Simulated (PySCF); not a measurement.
# What ωB97X and PBE0 cost for C7H6FO

C7H6FO (SMILES COC1=C=C(F)C=C[CH-]1) has 15 atoms, and is taken here with a charge of −1 and with spin multiplicity 1. An NMR calculation at the PBE0/pcSseg-1 level (183 basis functions) finished in 23 s in PySCF, on 1 thread of an Arm Neoverse V1. Every run below took under a minute.

Neighbour distances: C–F 1.39 Å, C–O 1.39 to 1.40 Å, C–C 1.38 to 1.41 Å, C–H 1.09 to 1.10 Å. NMR calculation, computed with PySCF 2.14.0 (with in-house routines). Settings: pcSseg-1 (183 functions); density fitting. PBE0 took 23 s on 1 thread of an Arm Neoverse V1. Result: mean C shielding 54.6 ppm, mean H shielding 26.51 ppm, HOMO–LUMO gap 5.43 eV.

The geometry is the same as above. Single point, run with PySCF 2.14.0 (with in-house routines). Settings: ma-def2-SVP (192 functions); density fitting; continuum solvent, acetonitrile. ωB97X-D3(BJ) took 16 s on 1 thread of an Arm Neoverse V1. Result: energy −445.31812 hartree, HOMO–LUMO gap 9.65 eV.

Times are wall-clock times, each measured once on a host shared with other jobs, which makes it rough. The results hold for the settings shown, and need not be converged.
